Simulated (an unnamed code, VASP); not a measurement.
# How long does B3LYP take for MoP?

The system is a crystal of composition MoP. A relaxation of cell and atoms at the B3LYP level (2 atoms, 5×5×5 k mesh) took 34 s in the unnamed code, on one NVIDIA H100 GPU and 2 threads of an AMD EPYC 7R13 (Zen 3).

Starting cell: 2 atoms, space group Fm-3m, edges of 3.501 Å, angles of 60°, 15.17 Å³ per atom. Relaxations of cell and atoms, run with the unnamed code. Settings: plane waves to 420 eV with PAW; no spin polarisation.

| Method | k mesh | Relaxed volume (Å³/atom) | Gap (eV) | Wall time | Hardware | Notes |
| --- | --- | --- | --- | --- | --- | --- |
| PBE | 9×9×9 | 15.18 | none | 1.9 s | 2 threads, Arm Neoverse V1 |  |
| HF | 5×5×5 | 14.95 | none | 92 s | 1 × NVIDIA H100 + 2 threads, AMD EPYC 7R13 (Zen 3) | also fields on a grid |
| B3LYP | 5×5×5 | 15.47 | none | 34 s | 1 × NVIDIA H100 + 2 threads, AMD EPYC 7R13 (Zen 3) |  |
| HSE06 | 5×5×5 | 14.76 | none | 39 s | 1 × NVIDIA H100 + 2 threads, AMD EPYC 7R13 (Zen 3) | also fields on a grid |
| PBEsol0 | 5×5×5 | 14.45 | none | 31 s | 1 × NVIDIA H100 + 2 threads, AMD EPYC 7R13 (Zen 3) | also fields on a grid |

No ratio to PBE is drawn for B3LYP, HSE06 or PBEsol0, since the runs differ in hardware and settings.

Another cell: 2 atoms, space group Fm-3m, edges of 3.751 Å, angles of 60°, 18.67 Å³ per atom. Single points with bands on a path, run with VASP 6.6.1. Settings: plane waves to 520 eV with PAW (Mo_sv, P).

| Method | k mesh | Gap (eV) | Pressure (GPa) | Hardware | Notes |
| --- | --- | --- | --- | --- | --- |
| PBE | 9×9×9 | none | −24.5 | 1 MPI rank, Intel Xeon Platinum 8375C (Ice Lake) | no spin polarisation |
| r²SCAN+SOC | 7×7×7 | – | −26.0 | 1 MPI rank, Intel Xeon 6975P-C (Granite Rapids) | noncollinear spin; also populations |

The r²SCAN+SOC run was launched with `mpirun -np 1 vasp_ncl > vasp.out`.

Each time is the wall time of a single run on a shared host, where other jobs can slow it. Other jobs may have used the GPU too. The times of the unnamed code are those of a development build of December 2026. The results hold for the settings shown, and need not be converged.
